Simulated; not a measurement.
# The cost of calculations on CH5ClO2Si

CH5ClO2Si has 10 atoms, and is taken here with a charge of +1 and with spin multiplicity 2. A run at the HSE06-D4/6-31G* level (88 basis functions) needed 2.8 s, on 4 threads of an AMD EPYC 9R45 (Zen 5). Every run below took under ten seconds.

Neighbour distances include: Si–Cl 2.07 Å, Si–O 1.63 to 1.64 Å, Si–C 1.84 Å, O–H 0.96 Å. Single points with forces, run with an electronic-structure code. Hardware for each run: 4 threads of an AMD EPYC 9R45 (Zen 5).
- CAM-B3LYP-D4 (def2-mTZVPP, 146 functions; restricted open-shell): 6.0 s; energy −941.06413 hartree
- HSE06-D4 (6-31G*, 88 functions; unrestricted): 2.8 s; energy −940.47438 hartree

No cost ratio is given, since the runs differ in settings.

The HSE06-D4/6-31G* run was launched with `dft run in.yaml --threads 4 --pin off --events-out ev --progress --plain --max-ram 10444MiB`.

Times are wall-clock times, each measured once on a shared host, where other jobs can slow it. The times of the program are those of a development build of December 2026. Unless noted, its times include a search for a lower state from other starts. Results belong to these settings; their convergence is not shown here.
